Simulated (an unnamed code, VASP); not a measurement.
PBEsol and r²SCAN for BaGe2O3

The system is a crystal of composition BaGe2O3. A relaxation of cell and atoms at the r²SCAN+rVV10 level (6 atoms, 8×8×8 k mesh) finished in 3.4 min in the unnamed code, on 2 threads of an Arm Neoverse V1.

Starting cell: 6 atoms, space group Immm, edges of 6.167 Å, angles of 147.7°, 131.4° and 59.6°, 15.53 Å³ per atom. Relaxation of cell and atoms, run with the unnamed code. Settings: plane waves to 500 eV with PAW; an 8×8×8 k mesh; no spin polarisation. r²SCAN+rVV10 took 3.4 min on 2 threads of an Arm Neoverse V1. Result: relaxed volume 15.73 Å³/atom, gap 0.74 eV.

The cell is the same as at the start above. Single point with forces and stress, run with VASP 6.6.1. Settings: plane waves to 600 eV with PAW (Ba_sv, Ge_d, O); an 8×8×8 k mesh; no spin polarisation; PBEsol with 1 MPI rank on an AMD EPYC (Zen 5). Result: gap 0.54 eV, pressure 1.3 GPa, largest force 0.095 eV/Å.

The r²SCAN+rVV10 run was launched with:
    dft run input.yaml --threads 2 --pin off --max-ram 2211MiB --backend cpu --events-out ev --progress --plain --runs-dir out

Each time is the wall time of a single run on a shared host, where other jobs can slow it. The times of the unnamed code are those of a development build of December 2026. Gaps are read on the k mesh, which can miss the band edges. The results hold for the settings shown, and need not be converged.
